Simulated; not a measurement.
# C4H5B2F at 9 levels of theory: results, times and hardware

C4H5B2F has 12 atoms, and is taken here as neutral and with spin multiplicity 1. A run at the CCSD(T)/def2-SVP level (123 basis functions) took 4.9 s, on 4 threads of an Intel Xeon 6975P-C (Granite Rapids), building on an earlier run. Every run below took under ten seconds.

Neighbour distances include: B–F 1.35 Å, C–C 1.42 to 1.45 Å, B–C 1.53 to 1.72 Å, B–B 1.90 Å. Single points, run with an electronic-structure code. Settings: no search from other starts. Hardware for each run: 4 threads of an Intel Xeon 6975P-C (Granite Rapids).

| Method | Basis | Energy (hartree) | Correlation energy (hartree) | HOMO–LUMO gap (eV) | Dipole (D) | Wall time | Notes |
| --- | --- | --- | --- | --- | --- | --- | --- |
| BLYP-D4 | def2-TZVP (247 functions) | −305.04396 | – | 5.45 | – | 1.4 s | started from an earlier run |
| PBE-D4 | def2-TZVP (247 functions) | −304.77021 | – | 5.48 | 3.08 | 1.9 s | started from an earlier run; also forces |
| r²SCAN-D4 | def2-TZVP (247 functions) | −304.97872 | – | 5.90 | – | 2.2 s | started from an earlier run |
| HF | def2-mTZVPP (163 functions) | −303.32534 | – | – | – | 0.40 s | density fitting |
| HSE06-D4 | def2-TZVP (247 functions) | −304.78458 | – | 6.77 | – | 2.3 s | started from an earlier run |
| LC-ωPBE | def2-TZVP (247 functions) | −304.93745 | – | 12.33 | – | 1.8 s | started from an earlier run |
| PBE0-D4 | def2-TZVP (247 functions) | −304.80201 | – | 7.55 | – | 2.1 s | started from an earlier run |
| MP2 | def2-TZVP (247 functions) | −304.42134 | −1.08166 | – | – | 2.7 s | 7 frozen orbitals; started from an earlier run |
| CCSD(T) | def2-SVP (123 functions) | −303.95825 | −0.95780 | – | – | 4.9 s | 7 frozen orbitals; started from an earlier run |

No ratio to PBE-D4/def2-TZVP is drawn for the higher levels, since the runs differ in settings.

The CCSD(T)/def2-SVP run was launched with `dft run in.yaml --threads 4 --pin off --events-out ev --progress --plain --max-ram 4787MiB`.

Times are wall-clock times, each measured once on a shared host, where other jobs can slow it. The program was a development build of December 2026, and later builds may differ in speed. The results hold for the settings shown, and need not be converged.
